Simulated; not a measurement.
# The cost of calculations on CH3ClF2O2W

CH3ClF2O2W has 10 atoms, and is taken here with a charge of −1 and with spin multiplicity 2. A run at the B2PLYP/x2c-TZVPPall level (336 basis functions) finished in 44 s, on 4 threads of an Arm Neoverse V2. Every run below took under a minute.

Neighbour distances include: W–Cl 2.32 Å, W–F 1.87 Å, W–O 1.68 to 1.84 Å, C–O 1.39 Å. Single point, computed with an electronic-structure code. Settings: def2-SVPD (198 functions); unrestricted; no search from other starts; core potential. PBE0 took 14 s on 2 threads of an Arm Neoverse V2. Result: energy −916.66393 hartree.

Another geometry was used too. Neighbour distances include: W–Cl 2.29 Å, W–F 1.86 to 1.88 Å, W–O 1.68 to 1.84 Å, C–O 1.40 Å. Single point, computed with an electronic-structure code. Settings: x2c-TZVPPall (336 functions); unrestricted. B2PLYP (33 frozen orbitals) took 44 s on 4 threads of an Arm Neoverse V2. Result: energy −16996.55771 hartree.

The B2PLYP/x2c-TZVPPall run was launched with `dft run in.yaml --threads 4 --pin off --events-out ev --progress --plain --max-ram 11315MiB`.

Times are wall-clock times, each measured once on a shared host, where other jobs can slow it. The times of the program are those of a development build of December 2026. Unless noted, its times include a search for a lower state from other starts. The results hold for the settings shown, and need not be converged.
